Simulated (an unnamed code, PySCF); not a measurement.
# The cost of calculations on C5H6S

C5H6S (SMILES C#CC1CSC1) has 12 atoms, and is taken here as neutral and with spin multiplicity 1.

Neighbour distances: C–S 1.83 Å, C–C 1.20 to 1.54 Å, C–H 1.05 to 1.09 Å. Single points, computed with the unnamed code. Each one ran with 4 threads of an Arm Neoverse V1.

| Method | Basis | Energy (hartree) | Wall time | Notes |
| --- | --- | --- | --- | --- |
| r²SCAN-D4 | def2-SVP (118 functions) | −591.81677 | 1.4 s | no search from other starts |
| HF | STO-3G (40 functions) | −583.60048 | 0.14 s |  |

No cost ratio is given, since the runs differ in settings.

Another geometry was used too. Neighbour distances: C–S 1.86 to 1.91 Å, C–C 1.18 to 1.59 Å, C–H 1.03 to 1.14 Å. The geometry need not be a minimum. TDDFT calculation with polarisability, run with PySCF 2.14.0 (with in-house routines). Settings: def2-SVPD (175 functions); density fitting; PBE0 (5 singlets). Result: lowest singlet excitation 4.30 eV, HOMO–LUMO gap 6.03 eV.

The r²SCAN-D4/def2-SVP run was launched with `dft run input.yaml --threads 4 --pin off --max-ram 8700MiB --events-out events.jsonl --progress --plain --runs-dir runs`.

Times are wall-clock times, each measured once on a shared host, where other jobs can slow it. The unnamed code was a development build of December 2026, and later builds may differ in speed. Unless noted, its times include a search for a lower state from other starts. Results belong to these settings; their convergence is not shown here.
